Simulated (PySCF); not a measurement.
# C3HBrClNS: results and run times by method

C3HBrClNS (SMILES Clc1cc(Br)ns1) has 8 atoms, and is taken here as neutral and with spin multiplicity 1. A run at the PBE0/def2-SVP level (129 basis functions) needed 6.5 s in PySCF, on 1 thread of an Intel Xeon Platinum 8488C (Sapphire Rapids).

Neighbour distances include: C–Br 1.87 Å, C–Cl 1.70 Å, N–S 1.62 Å, C–S 1.74 Å. NMR calculation, run with PySCF 2.14.0 (with in-house routines). Settings: pcSseg-1 (162 functions); density fitting; continuum solvent, cyclohexane. mPW1PW91 took 18 s on 1 thread of an Intel Xeon Platinum 8488C (Sapphire Rapids). Result: mean C shielding 31.0 ppm, mean H shielding 24.47 ppm, HOMO–LUMO gap 6.05 eV.

The geometry is the same as above. Single point, run with PySCF 2.14.0 (with in-house routines). Settings: def2-SVP (129 functions); density fitting; continuum solvent, cyclohexane. PBE0 took 6.5 s on 1 thread of an Intel Xeon Platinum 8488C (Sapphire Rapids). Result: energy −3600.70714 hartree, HOMO–LUMO gap 6.10 eV, dipole 2.19 D.

Each time is the wall time of a single run on a shared host, where other jobs can slow it. Results belong to these settings; their convergence is not shown here.
